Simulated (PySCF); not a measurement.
The cost of calculations on C9H9FO2

C9H9FO2 (SMILES COC(=O)C=CC#CC=CCF) has 21 atoms, and is taken here as neutral and with spin multiplicity 1. A run at the B3LYP/def2-SVP level (213 basis functions) needed 32 s in PySCF, on 1 thread of an AMD EPYC 7B13 (Zen 3).

Neighbour distances: C–F 1.37 Å, C–O 1.21 to 1.42 Å, C–C 1.21 to 1.49 Å, C–H 1.08 to 1.10 Å. Single point, computed with PySCF 2.14.0 (with in-house routines). Settings: def2-SVP (213 functions); density fitting. B3LYP took 32 s on 1 thread of an AMD EPYC 7B13 (Zen 3). Result: energy −598.12673 hartree, HOMO–LUMO gap 4.15 eV, dipole 1.55 D.

The geometry is the same as above. NMR calculation, run with PySCF 2.14.0 (with in-house routines). Settings: 6-31G* (186 functions); density fitting. KT2 took 68 s on 1 thread of an AMD EPYC 7B13 (Zen 3). Result: mean C shielding 93.4 ppm, mean H shielding 27.14 ppm, HOMO–LUMO gap 2.81 eV.

Each time is the wall time of a single run on a shared host, where other jobs can slow it. The results hold for the settings shown, and need not be converged.
